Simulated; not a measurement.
# GaSiNH3 at 2 levels of theory: results, times and hardware

GaSiNH3 (SMILES [SiH-]=[N][GaH2]) has 6 atoms, and is taken here with a charge of −1 and with spin multiplicity 1. A run at the CCSD(T)/def2-SVPD level (106 basis functions) needed 7.5 s, on 2 threads of an Arm Neoverse V1.

Neighbour distances: Ga–N 1.77 Å, Si–N 1.66 Å, Ga–H 1.59 Å, Si–H 1.59 Å. Single points, computed with an electronic-structure code. Each one ran with 2 threads of an Arm Neoverse V1.

| Method | Basis | Energy (hartree) | Correlation energy (hartree) | Wall time | Notes |
| --- | --- | --- | --- | --- | --- |
| MP2 | def2-TZVPPD (190 functions) | −2268.95843 | −0.57499 | 3.9 s | 15 frozen orbitals |
| CCSD(T) | def2-SVPD (106 functions) | −2268.52226 | −0.55269 | 7.5 s | 15 frozen orbitals |

No ratio is drawn from the two times, since the runs differ in settings.

The CCSD(T)/def2-SVPD run was launched with `dft run input.yaml --threads 2 --pin off --max-ram 4350MiB --events-out events.jsonl --progress --plain --runs-dir runs`.

Times are wall-clock times, each measured once on a shared host, where other jobs can slow it. The program was a development build of December 2026, and later builds may differ in speed. Unless noted, its times include a search for a lower state from other starts. The results hold for the settings shown, and need not be converged.
